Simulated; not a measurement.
# How long does r²SCANh take for CH5FGeN?

CH5FGeN has 9 atoms, and is taken here with a charge of +1 and with spin multiplicity 1. A run at the r²SCANh-D3(BJ)-ATM/def2-mTZVP level (108 basis functions) finished in 1.3 s, on 4 threads of an Intel Xeon 6975P-C (Granite Rapids). Every run below took under ten seconds.

Neighbour distances include: Ge–F 1.75 Å, Ge–N 1.83 Å, C–N 1.45 Å, Ge–H 1.57 Å. Single points, run with an electronic-structure code. Hardware for each run: 4 threads of an Intel Xeon 6975P-C (Granite Rapids).

| Method | Basis | Energy (hartree) | Wall time | Notes |
| --- | --- | --- | --- | --- |
| r²SCANh-D3(BJ)-ATM | def2-mTZVP (108 functions) | −2272.35591 | 1.3 s | also forces |
| ωB97 | 6-31G* (84 functions) | −2272.24011 | 1.1 s |  |

No cost ratio is given, since the runs differ in settings.

The r²SCANh-D3(BJ)-ATM/def2-mTZVP run was launched with `dft run in.yaml --threads 4 --pin off --events-out ev --progress --plain --max-ram 10444MiB`.

Each time is the wall time of a single run on a shared host, where other jobs can slow it. The times of the program are those of a development build of December 2026. Unless noted, its times include a search for a lower state from other starts. Results belong to these settings; their convergence is not shown here.
